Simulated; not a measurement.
# LuPtBi at 2 levels of theory: results, times and hardware

The system is a crystal of composition LuPtBi. A relaxation of cell and atoms at the r²SCAN level (3 atoms, 12×12×12 k mesh) finished in 4.5 min, on 1 thread of an Arm Neoverse V1. Every run below took under five minutes.

Starting cell: 3 atoms, space group F-43m, edges of 4.729 Å, angles of 60°, 24.92 Å³ per atom. Relaxations of cell and atoms, run with an electronic-structure code. Settings: a 12×12×12 k mesh; no spin polarisation.

| Method | Basis | Relaxed volume (Å³/atom) | Gap (eV) | Wall time | Hardware |
| --- | --- | --- | --- | --- | --- |
| PBE | PAW, 420 eV | 24.84 | none | 91 s | 1 thread, Arm Neoverse V2 |
| r²SCAN | PAW, 500 eV | 24.19 | none | 4.5 min | 1 thread, Arm Neoverse V1 |

No ratio is drawn from the two times, since the runs differ in hardware and settings.

The r²SCAN run was launched with `dft run input.yaml --threads 1 --pin off --max-ram 2560MiB --backend cpu --events-out ev --progress --plain --runs-dir out`.

Times are wall-clock times, each measured once on a shared host, where other jobs can slow it. The program was a development build of December 2026, and later builds may differ in speed. Results belong to these settings; their convergence is not shown here.
